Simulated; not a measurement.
# Timings for C2HFLi: HF and r²SCAN

C2HFLi (SMILES [Li][C](=[CH-])F) has 5 atoms, and is taken here with a charge of −1 and with spin multiplicity 1. A run at the r²SCAN-D4/def2-SVPD level (83 basis functions) took 2.9 s, on 1 thread of an Arm Neoverse V1. Every run below took under ten seconds.

Neighbour distances: C–F 1.50 Å, C–C 1.34 Å, Li–C 1.87 Å, C–H 1.18 Å. Single points, computed with an electronic-structure code. Hardware for each run: 1 thread of an Arm Neoverse V1.

| Method | Basis | Energy (hartree) | Wall time | Notes |
| --- | --- | --- | --- | --- |
| r²SCAN-D4 | def2-SVPD (83 functions) | −183.83767 | 2.9 s | no search from other starts |
| HF | STO-3G (21 functions) | −180.43926 | 0.14 s |  |

No cost ratio is given, since the runs differ in settings.

The r²SCAN-D4/def2-SVPD run was launched with `dft run input.yaml --threads 1 --pin off --max-ram 2610MiB --events-out events.jsonl --progress --plain --runs-dir runs`.

Each time is the wall time of a single run on a host shared with other jobs, which makes it rough. The program was a development build of December 2026, and later builds may differ in speed. Unless noted, its times include a search for a lower state from other starts. The results hold for the settings shown, and need not be converged.
